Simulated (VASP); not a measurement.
# ReAu2: results and run times by method

The system is a crystal of composition ReAu2. A run at the r²SCAN level (3 atoms, 12×12×7 k mesh) finished in 18 min in VASP, with 1 MPI rank on an AMD EPYC 9R14 (Zen 4).

Cell: 3 atoms, space group P-3m1, edges of 3.217, 3.217 and 5.244 Å, angles of 90°, 90° and 120°, 15.67 Å³ per atom. Single points with forces and stress, computed with VASP 6.6.1. Settings: no spin polarisation.
- revPBE (plane waves to 520 eV with PAW (Au, Re); 6×6×4 mesh; also fields on a grid): 31 s with 1 MPI rank on an AMD EPYC 9R45 (Zen 5); no gap, pressure 144.3 GPa, largest force 15.118 eV/Å
- r²SCAN (plane waves to 660 eV with PAW (Au, Re); 12×12×7 mesh): 18 min with 1 MPI rank on an AMD EPYC 9R14 (Zen 4); no gap, pressure 138.8 GPa, largest force 14.748 eV/Å

No cost ratio is given, since the runs differ in hardware and settings. The forces show that the atoms are well away from equilibrium. The time of r²SCAN includes a first step with PBE, which took 4.8 min.

Each step of the r²SCAN run was launched with `mpirun -np 1 vasp_std > vasp.out`.

Times are wall-clock times, each measured once on a host shared with other jobs, which makes it rough. Results belong to these settings; their convergence is not shown here.
